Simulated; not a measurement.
# C5H8BN at 3 levels of theory: results, times and hardware

C5H8BN (SMILES Bc1cc(C)c[nH]1) has 15 atoms, and is taken here as neutral and with spin multiplicity 1. A run at the CCSD(T)/def2-SVP level (138 basis functions) needed 30 s, on 2 threads of an Intel Xeon Platinum 8488C (Sapphire Rapids).

Neighbour distances include: C–N 1.35 to 1.39 Å, C–C 1.40 to 1.50 Å, B–C 1.51 Å, N–H 1.01 Å. Single points, run with an electronic-structure code. Each run used 2 threads of an Intel Xeon Platinum 8488C (Sapphire Rapids).
- MP2 (def2-TZVPP, 329 functions; 7 frozen orbitals): 15 s; energy −274.33406 hartree, correlation energy −1.11886 hartree
- CCSD(T) (def2-SVP, 138 functions; 7 frozen orbitals): 30 s; energy −273.92898 hartree, correlation energy −1.01077 hartree

No cost ratio is given, since the runs differ in settings.

Another geometry was used too. Neighbour distances include: C–N 1.35 to 1.38 Å, C–C 1.38 to 1.49 Å, B–C 1.51 Å, N–H 1.01 Å. Single point, run with an electronic-structure code. Settings: def2-SVP (138 functions); no search from other starts. r²SCAN-D4 took 2.4 s on 2 threads of an Intel Xeon Platinum 8488C (Sapphire Rapids). Result: energy −274.57162 hartree, HOMO–LUMO gap 3.79 eV.

The CCSD(T)/def2-SVP run was launched with `dft run input.yaml --threads 2 --pin off --max-ram 5220MiB --events-out events.jsonl --progress --plain --runs-dir runs`.

Times are wall-clock times, each measured once on a host shared with other jobs, which makes it rough. The program was a development build of December 2026, and later builds may differ in speed. Unless noted, its times include a search for a lower state from other starts. The results hold for the settings shown, and need not be converged.
